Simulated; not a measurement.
# Sn15Se17: results and run times by method

The system is a supercell of composition Sn15Se17 with a charge of −1 per cell. A run at the HSE06 level (32 atoms, 1×1×1 shifted k mesh) finished in 61 s, on one NVIDIA H100 GPU and 2 threads of an AMD EPYC 7R13 (Zen 3), building on an earlier run. Every run below took under five minutes.

Cell: 32 atoms, edges of 11.812, 8.416 and 9.117 Å, angles of 90°, 28.32 Å³ per atom. Single points with forces, run with an electronic-structure code. Settings: a 1×1×1 shifted k mesh; spin-polarised; total moment held. Hardware for each run: one NVIDIA H100 GPU and 2 threads of an AMD EPYC 7R13 (Zen 3).
- PBE (plane waves to 550 eV with PAW (an earlier set)): 3.9 s; gap 0.33 eV, largest force 0.031 eV/Å, net moment 1.00 μB
- r²SCAN (plane waves to 500 eV with PAW (an earlier set)): 6.0 s; gap 0.56 eV, largest force 0.286 eV/Å, net moment 1.00 μB
- HSE06 (plane waves to 420 eV with PAW (an earlier set); started from an earlier run; also populations, field gradients and analysis of states): 61 s; largest force 0.390 eV/Å

No ratio to PBE is drawn for r²SCAN or HSE06, since the runs differ in settings. At one k point in this cell, the results of HSE06 may be off.

Each time is the wall time of a single run on a shared host, where other jobs can slow it. Other jobs may have used the GPU too. The program was a development build of December 2026, and later builds may differ in speed. With spin, its times can include a search for a lower state. Gaps lie between the cell's highest filled and lowest empty level on the k mesh. The 1×1×1 mesh is coarse, and a denser one would cost more. The results hold for the settings shown, and need not be converged.
